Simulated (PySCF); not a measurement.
# How long does PBE0 take for C7H15B?

C7H15B has 23 atoms, and is taken here as neutral and with spin multiplicity 1. An NMR calculation at the PBE0/pcSseg-1 level (211 basis functions) took 90 s in PySCF, on 1 thread of an Intel Xeon at 2.7 GHz.

Neighbour distances: C–C 1.38 to 1.53 Å, B–C 1.60 to 1.81 Å, C–H 1.09 to 1.10 Å, B–H 1.21 Å. NMR calculations, run with PySCF 2.14.0 (with in-house routines). Settings: pcSseg-1 (211 functions); density fitting. Hardware for each run: 1 thread of an Intel Xeon at 2.7 GHz.
- PBE0 (also field gradients and fields on a grid): 90 s; mean C shielding 127.3 ppm, mean H shielding 29.61 ppm, HOMO–LUMO gap 6.66 eV
- ωB97X-D: 72 s; mean C shielding 127.3 ppm, mean H shielding 29.76 ppm, HOMO–LUMO gap 10.20 eV

No ratio is drawn from the two times, since the runs differ in settings.

Times are wall-clock times, each measured once on a shared host, where other jobs can slow it. Results belong to these settings; their convergence is not shown here.
